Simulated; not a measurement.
How long does CCSD(T) take for C3H6F2O2S?

C3H6F2O2S (SMILES COS(=O)C(C)(F)F) has 14 atoms, and is taken here as neutral and with spin multiplicity 1. A run at the CCSD(T)/def2-SVP level (146 basis functions) needed 35 s, on 4 threads of an Arm Neoverse V2.

Neighbour distances include: S–O 1.49 to 1.69 Å, C–S 1.90 Å, C–F 1.35 to 1.36 Å, C–O 1.43 Å. Single points, computed with an electronic-structure code. Each run used 4 threads of an Arm Neoverse V2.

Method   Basis                       Energy (hartree)  Correlation energy (hartree)  Wall time  Notes
MP2      def2-TZVPP (343 functions)  −865.05020        −1.67062                      7.5 s      12 frozen orbitals
CCSD(T)  def2-SVP (146 functions)    −864.02709        −1.38871                      35 s       12 frozen orbitals

No ratio is drawn from the two times, since the runs differ in settings.

Another geometry was used too. Neighbour distances include: S–O 1.45 to 1.64 Å, C–S 1.94 Å, C–F 1.36 Å, C–O 1.41 Å. Single point, run with an electronic-structure code. Settings: def2-SVP (146 functions); no search from other starts. r²SCAN-D4 took 1.7 s on 4 threads of an Arm Neoverse V2. Result: energy −865.45512 hartree.

The CCSD(T)/def2-SVP run was launched with:
    dft run input.yaml --threads 4 --pin off --max-ram 7830MiB --events-out events.jsonl --progress --plain --runs-dir runs

Times are wall-clock times, each measured once on a shared host, where other jobs can slow it. The times of the program are those of a development build of December 2026. Unless noted, its times include a search for a lower state from other starts. Results belong to these settings; their convergence is not shown here.
